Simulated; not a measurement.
# Timings for C3H9Cl4NSn: PBE, CCSD(T) and more

C3H9Cl4NSn has 18 atoms, and is taken here as neutral and with spin multiplicity 1. A run at the CCSD(T)/def2-TZVPP level took 30 s, on one NVIDIA H100 GPU and 4 threads of an AMD EPYC 7R13 (Zen 3). Every run below took under a minute.

Neighbour distances: Sn–Cl 2.36 to 2.41 Å, Sn–N 2.30 Å, C–N 1.47 to 1.48 Å, C–H 1.10 Å. Single points, computed with an electronic-structure code. Settings: def2-TZVPP; core potential. Each run used one NVIDIA H100 GPU and 4 threads of an AMD EPYC 7R13 (Zen 3).

| Method | Energy (hartree) | Dipole (D) | Wall time | Notes |
| --- | --- | --- | --- | --- |
| LDA | −2222.03527 | 6.83 | 4.6 s | also forces |
| PBE-D4 | −2228.91806 | 6.78 | 2.7 s | also forces |
| B97M-V | −2229.41445 | 6.81 | 5.9 s | also forces |
| r²SCAN-D4 | −2229.75378 | 6.98 | 4.6 s | also forces |
| B3LYP-D4 | −2230.05618 | 6.91 | 3.7 s | also forces |
| PBE0-D4 | −2229.09673 | 6.93 | 4.0 s | also forces |
| ωB97M-V | −2229.66373 | 6.88 | 5.9 s | also forces |
| B2PLYP | −2228.99596 | – | 4.0 s |  |
| MP2 | −2226.76232 | – | 2.7 s |  |
| CCSD(T) | −2226.92809 | – | 30 s |  |

No ratio to PBE-D4 is drawn for the higher levels, because of different settings or a GPU on a shared host.

Times are wall-clock times, each measured once on a shared host, where other jobs can slow it. Other jobs may have used the GPU too. The program was a development build of December 2026, and later builds may differ in speed. Unless noted, its times include a search for a lower state from other starts. The results hold for the settings shown, and need not be converged.
